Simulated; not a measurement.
# What PBE and PBE0 cost for CuPH3I

CuPH3I has 6 atoms, and is taken here with a charge of −1 and with spin multiplicity 2. A run at the PBE0-D4/def2-TZVPD level (177 basis functions) needed 27 s, on 4 threads of an Intel Xeon Platinum 8259CL (Cascade Lake), building on an earlier run. Every run below took under a minute.

Neighbour distances: Cu–I 2.42 Å, Cu–P 2.21 Å, P–H 1.42 Å. Single points, run with an electronic-structure code. Settings: def2-TZVPD (177 functions); unrestricted; no search from other starts; core potential; started from an earlier run. Hardware for each run: 4 threads of an Intel Xeon Platinum 8259CL (Cascade Lake).
- PBE-D4: 7.0 s; energy −2281.06595 hartree
- r²SCAN-D4: 19 s; energy −2281.55375 hartree
- PBE0-D4: 27 s; energy −2281.11296 hartree

No ratio to PBE-D4 is drawn for r²SCAN-D4 or PBE0-D4, because of a start from an earlier run. The highest filled level lies above zero in at least one run, where the extra charge is then held only by the finite basis.

The PBE0-D4 run was launched with `dft run in.yaml --threads 4 --pin off --events-out ev --progress --plain --max-ram 3916MiB`.

Each time is the wall time of a single run on a host shared with other jobs, which makes it rough. The times of the program are those of a development build of December 2026. Results belong to these settings; their convergence is not shown here.
